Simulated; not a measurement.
# GeNH2O: results and run times by method

GeNH2O (SMILES [NH2+]=[Ge]=[O]) has 5 atoms, and is taken here with a charge of +1 and with spin multiplicity 1. A run at the r²SCAN-D4/def2-SVP level (70 basis functions) needed 0.81 s, on 1 thread of an Intel Xeon 6975P-C (Granite Rapids). Every run below took under ten seconds.

Neighbour distances: Ge–O 1.56 Å, Ge–N 1.74 Å, N–H 1.03 Å. Single points, run with an electronic-structure code. Hardware for each run: 1 thread of an Intel Xeon 6975P-C (Granite Rapids).

| Method | Basis | Energy (hartree) | HOMO–LUMO gap (eV) | Wall time | Notes |
| --- | --- | --- | --- | --- | --- |
| r²SCAN-D4 | def2-SVP (70 functions) | −2207.39290 | 4.19 | 0.81 s | no search from other starts |
| HF | STO-3G (30 functions) | −2180.24206 | – | 0.14 s |  |

No cost ratio is given, since the runs differ in settings.

The r²SCAN-D4/def2-SVP run was launched with `dft run input.yaml --threads 1 --pin off --max-ram 2610MiB --events-out events.jsonl --progress --plain --runs-dir runs`.

Times are wall-clock times, each measured once on a shared host, where other jobs can slow it. The times of the program are those of a development build of December 2026. Unless noted, its times include a search for a lower state from other starts. Results belong to these settings; their convergence is not shown here.
